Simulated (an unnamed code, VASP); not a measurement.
InCl3: PBEsol and r²SCAN

The system is a crystal of composition InCl3. A relaxation of cell and atoms at the r²SCAN+rVV10 level (4 atoms, 6×6×6 k mesh) needed 10 min in VASP, with 1 MPI rank on an AMD EPYC (Zen 5).

Starting cell: 4 atoms, space group Pm-3m, edges of 5.030 Å, angles of 90°, 31.82 Å³ per atom. Relaxation of cell and atoms, computed with VASP 6.6.1. Settings: plane waves to 550 eV with PAW (Cl, In_d); a 6×6×6 k mesh; no spin polarisation. r²SCAN+rVV10 took 10 min with 1 MPI rank on an AMD EPYC (Zen 5). Result: relaxed volume 31.63 Å³/atom, gap 0.22 eV.

The time of r²SCAN+rVV10 includes a first relaxation with PBE, which took 72 s.

Starting cell: 8 atoms, space group P1, edges of 10.199, 5.065 and 5.072 Å, angles of 88.9°, 89.5° and 89.4°, 32.74 Å³ per atom. Relaxation of cell and atoms, run with the unnamed code. Further output: fields on a grid. Settings: plane waves to 420 eV with PAW; a 2×4×4 k mesh; no spin polarisation; PBEsol. Result: relaxed volume 27.79 Å³/atom, gap 2.67 eV.

Each step of the r²SCAN+rVV10 run was launched with:
    mpirun -np 1 vasp_std > vasp.out

Each time is the wall time of a single run on a shared host, where other jobs can slow it. The unnamed code was a development build of December 2026. Gaps are read on the k mesh, which can miss the band edges. Results belong to these settings; their convergence is not shown here.
